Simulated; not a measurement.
Timings for KLiNO2: PBE, CCSD(T) and more

KLiNO2 (SMILES O=N[O-].[Li][K]) has 5 atoms, and is taken here with a charge of −1 and with spin multiplicity 1. A run at the CCSD(T)/def2-SVP level (75 basis functions) needed 9.0 s, on 1 thread of an Intel Xeon at 2.7 GHz. Every run below took under a minute.

Neighbour distances: K–Li 3.27 Å, N–O 1.27 Å. No bond of normal length joins KLi and NO2, which come within 2.99 Å. Single points, run with an electronic-structure code. Each run used 1 thread of an Intel Xeon at 2.7 GHz.

Method              Basis                      Energy (hartree)  Correlation energy (hartree)  Wall time  Notes
PBE-D3(BJ)          def2-SVP (75 functions)    −811.90567        –                             3.9 s
B97M-V              def2-SVP (75 functions)    −812.14489        –                             14 s
HF                  def2-SVP (75 functions)    −810.41583        –                             2.1 s
B3LYP               def2-SVP (75 functions)    −812.35342        –                             4.8 s
LC-ωPBE             def2-TZVP (140 functions)  −812.37969        –                             5.7 s
r²SCANh-D3(BJ)-ATM  def2-TZVP (140 functions)  −812.51477        –                             8.1 s
B2PLYP              def2-SVP (75 functions)    −811.95298        –                             6.0 s      8 frozen orbitals
MP2                 def2-TZVP (140 functions)  −811.66370        −0.89984                      5.1 s      8 frozen orbitals
RPA@PBE             def2-TZVP (140 functions)  −812.09644        −1.39348                      18 s       8 frozen orbitals
CCSD(T)             def2-SVP (75 functions)    −811.06587        −0.65004                      9.0 s      8 frozen orbitals

No ratio to PBE-D3(BJ)/def2-SVP is drawn for the higher levels, because of different settings or searches for a lower state.

The CCSD(T)/def2-SVP run was launched with:
    dft run input.yaml --threads 1 --pin off --max-ram 2610MiB --events-out events.jsonl --progress --plain --runs-dir runs

Each time is the wall time of a single run on a host shared with other jobs, which makes it rough. The times of the program are those of a development build of December 2026. Unless noted, its times include a search for a lower state from other starts. The results hold for the settings shown, and need not be converged.
